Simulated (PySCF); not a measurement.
C6H8ClNS at 2 levels of theory: results, times and hardware

C6H8ClNS (SMILES CC(C)c1nscc1Cl) has 17 atoms, and is taken here as neutral and with spin multiplicity 1. An NMR calculation at the PBE0/pcSseg-1 level (207 basis functions) finished in 34 s in PySCF, on 1 thread of an Intel Xeon at 2.8 GHz.

Neighbour distances include: N–S 1.63 Å, C–Cl 1.72 Å, C–S 1.71 Å, C–N 1.31 Å. NMR calculation, computed with PySCF 2.14.0 (with in-house routines). Settings: pcSseg-1 (207 functions); density fitting. PBE0 took 34 s on 1 thread of an Intel Xeon at 2.8 GHz. Result: mean C shielding 96.4 ppm, mean H shielding 29.13 ppm, HOMO–LUMO gap 6.26 eV.

Another geometry was used too. Neighbour distances include: N–S 1.67 Å, C–Cl 1.72 Å, C–S 1.71 Å, C–N 1.30 Å. Single point, computed with PySCF 2.14.0 (with in-house routines). Settings: pcseg-1 (174 functions); density fitting; continuum solvent, water. TPSS took 19 s on 1 thread of an Intel Xeon at 2.8 GHz. Result: energy −1146.59549 hartree, HOMO–LUMO gap 4.46 eV, dipole 1.38 D.

Times are wall-clock times, each measured once on a host shared with other jobs, which makes it rough. The results hold for the settings shown, and need not be converged.
